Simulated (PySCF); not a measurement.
# How long does PBE0 take for C6H8O2?

C6H8O2 (SMILES C=CCC1COC1=O) has 16 atoms, and is taken here as neutral and with spin multiplicity 1. An NMR calculation at the PBE0/pcSseg-1 level (176 basis functions) took 29 s in PySCF, on 1 thread of an Arm Neoverse V1.

Neighbour distances: C–O 1.19 to 1.44 Å, C–C 1.32 to 1.54 Å, C–H 1.08 to 1.09 Å. NMR calculations with field gradients, run with PySCF 2.14.0 (with in-house routines). Settings: density fitting. Hardware for each run: 1 thread of an Arm Neoverse V1.

| Method | Basis | Mean C shielding (ppm) | Mean H shielding (ppm) | HOMO–LUMO gap (eV) | Wall time | Notes |
| --- | --- | --- | --- | --- | --- | --- |
| KT2 | 6-31++G** (192 functions) | 107.0 | 27.58 | 5.30 | 31 s |  |
| PBE0 | pcSseg-1 (176 functions) | 85.9 | 27.52 | 7.67 | 29 s | also fields on a grid |

No cost ratio is given, since the runs differ in settings.

Each time is the wall time of a single run on a host shared with other jobs, which makes it rough. Results belong to these settings; their convergence is not shown here.
